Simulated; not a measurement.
# C6H21N3SSi2 at 3 levels of theory: results, times and hardware

C6H21N3SSi2 has 33 atoms, and is taken here as neutral and with spin multiplicity 3, which need not be its ground state. A run at the PBE0-D4/def2-TZVP level (516 basis functions) needed 6.0 s, on one NVIDIA H100 GPU and 2 threads of an AMD EPYC 7R13 (Zen 3). Every run below took under ten seconds.

Neighbour distances include: Si–S 2.15 to 2.18 Å, Si–N 1.73 to 1.74 Å, C–N 1.45 Å, Si–H 1.49 Å. Single points, computed with an electronic-structure code. Settings: def2-TZVP (516 functions); unrestricted; no search from other starts; density fitting. Each run used one NVIDIA H100 GPU and 2 threads of an AMD EPYC 7R13 (Zen 3).

| Method | Energy (hartree) | Wall time | Notes |
| --- | --- | --- | --- |
| PBE-D4 | −1381.84686 | 5.5 s | started from an earlier run |
| r²SCAN-D4 | −1382.50429 | 8.0 s | started from an earlier run |
| PBE0-D4 | −1381.96649 | 6.0 s |  |

No ratio to PBE-D4 is drawn for r²SCAN-D4 or PBE0-D4, because of different settings or a start from an earlier run.

The PBE0-D4 run was launched with `dft run in.yaml --threads 2 --pin off --events-out ev --progress --plain --max-ram 22528MiB --backend cuda --devices 0, --max-vram 18GiB`.

Each time is the wall time of a single run on a shared host, where other jobs can slow it. Other jobs may have used the GPU too. The times of the program are those of a development build of December 2026. Results belong to these settings; their convergence is not shown here.
